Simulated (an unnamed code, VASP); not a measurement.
# The cost of calculations on Na2PbI4

The system is a crystal of composition Na2PbI4. A relaxation of cell and atoms at the r²SCAN+rVV10 level (7 atoms, 4×4×4 k mesh) took 41 s in the unnamed code, on 4 threads of an Intel Xeon 6975P-C (Granite Rapids).

Starting cell: 7 atoms, space group I-42m, edges of 7.018 Å, angles of 111.6°, 111.6° and 105.3°, 37.86 Å³ per atom. Relaxation of cell and atoms, computed with the unnamed code. Settings: plane waves to 500 eV with PAW; a 4×4×4 k mesh; no spin polarisation. r²SCAN+rVV10 took 41 s on 4 threads of an Intel Xeon 6975P-C (Granite Rapids). Result: relaxed volume 37.99 Å³/atom, gap 2.59 eV.

The cell is the same as at the start above. Single point with forces and stress, run with VASP 6.6.1. Settings: plane waves to 500 eV with PAW (I, Na_pv, Pb_d); a 4×4×4 k mesh; no spin polarisation; PBEsol. Result: gap 2.26 eV, pressure 0.0 GPa.

The r²SCAN+rVV10 run was launched with `dft run input.yaml --threads 4 --pin off --max-ram 4608MiB --backend cpu --events-out ev --progress --plain --runs-dir out`.

Times are wall-clock times, each measured once on a host shared with other jobs, which makes it rough. The unnamed code was a development build of December 2026, and later builds may differ in speed. Gaps are read on the k mesh, which can miss the band edges. The results hold for the settings shown, and need not be converged.
